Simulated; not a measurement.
# How long does PBE0 take for Si2H6OCl2?

Si2H6OCl2 has 11 atoms, and is taken here as neutral and with spin multiplicity 1. A geometry optimisation at the PBE0-D4/def2-SVP level (116 basis functions) needed 19 s, on 4 threads of an Arm Neoverse V1. Every run below took under five minutes.

Neighbour distances at the start: Si–Cl 2.06 to 2.08 Å, Si–Si 2.26 Å, Si–H 1.49 to 1.50 Å, O–H 0.97 to 0.98 Å. No bond of normal length joins Si2H4Cl2 and H2O, which come within 2.34 Å. Geometry optimisation, computed with an electronic-structure code. Settings: def2-SVP (116 functions). PBE0-D4 took 19 s on 4 threads of an Arm Neoverse V1. Result: energy −1577.15648 hartree, dipole 2.32 D.

Neighbour distances at the start: Si–Cl 2.09 Å, Si–Si 2.26 Å, Si–H 1.48 to 1.49 Å, O–H 0.97 Å. No bond of normal length joins Si2H4Cl2 and H2O, which come within 1.92 Å. Geometry optimisation, run with an electronic-structure code. Settings: def2-SVP (116 functions). B3LYP-D4 took 64 s on 2 threads of an Intel Xeon 6975P-C (Granite Rapids). Result: energy −1577.86269 hartree, dipole 3.46 D.

The PBE0-D4 run was launched with `dft run input.yaml --threads 4 --pin off --max-ram 5120MiB --backend cpu --events-out ev --progress --plain --runs-dir out`.

Each time is the wall time of a single run on a shared host, where other jobs can slow it. The program was a development build of December 2026, and later builds may differ in speed. Unless noted, its times include a search for a lower state from other starts. Results belong to these settings; their convergence is not shown here.
